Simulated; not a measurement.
# How long does CCSD(T) take for Be2S2?

Be2S2 has 4 atoms, and is taken here with a charge of −1 and with spin multiplicity 4, which need not be its ground state. A run at the CCSD(T)/def2-TZVPPD level (146 basis functions) finished in 7.5 s, on 4 threads of an Arm Neoverse V2, building on an earlier run. Every run below took under ten seconds.

Neighbour distances: Be–S 2.01 Å. Single points, computed with an electronic-structure code. Settings: unrestricted; no search from other starts. Hardware for each run: 4 threads of an Arm Neoverse V2.

| Method | Basis | Energy (hartree) | Correlation energy (hartree) | Wall time | Notes |
| --- | --- | --- | --- | --- | --- |
| PBE-D4 | def2-TZVPD (136 functions) | −825.58413 | – | 1.2 s | started from an earlier run |
| B97M-V | def2-TZVPD (136 functions) | −825.80801 | – | 4.1 s | started from an earlier run |
| r²SCAN-D4 | def2-TZVPD (136 functions) | −825.91436 | – | 2.8 s | started from an earlier run |
| HF | STO-3G (28 functions) | −815.23288 | – | 0.15 s |  |
| HSE06-D4 | def2-TZVPD (136 functions) | −825.63793 | – | 1.6 s | started from an earlier run |
| PBE0-D4 | def2-TZVPD (136 functions) | −825.65524 | – | 1.5 s | started from an earlier run |
| r²SCAN0-D4 | def2-TZVPD (136 functions) | −825.90348 | – | 3.3 s | started from an earlier run |
| B2PLYP | def2-TZVPD (136 functions) | −825.69465 | – | 2.0 s | 10 frozen orbitals; started from an earlier run |
| MP2 | def2-TZVPD (136 functions) | −824.89290 | −0.45407 | 0.90 s | 10 frozen orbitals; started from an earlier run |
| RPA@PBE | def2-TZVPD (136 functions) | −825.21669 | −0.81708 | 1.7 s | 10 frozen orbitals; started from an earlier run |
| CCSD(T) | def2-TZVPPD (146 functions) | −824.96357 | −0.52469 | 7.5 s | 10 frozen orbitals; started from an earlier run |

No ratio to PBE-D4/def2-TZVPD is drawn for the higher levels, because of different settings or a start from an earlier run. The highest filled level lies above zero in at least one run, where the extra charge is then held only by the finite basis.

The CCSD(T)/def2-TZVPPD run was launched with `dft run in.yaml --threads 4 --pin off --events-out ev --progress --plain --max-ram 3916MiB`.

Times are wall-clock times, each measured once on a shared host, where other jobs can slow it. The program was a development build of December 2026, and later builds may differ in speed. The results hold for the settings shown, and need not be converged.
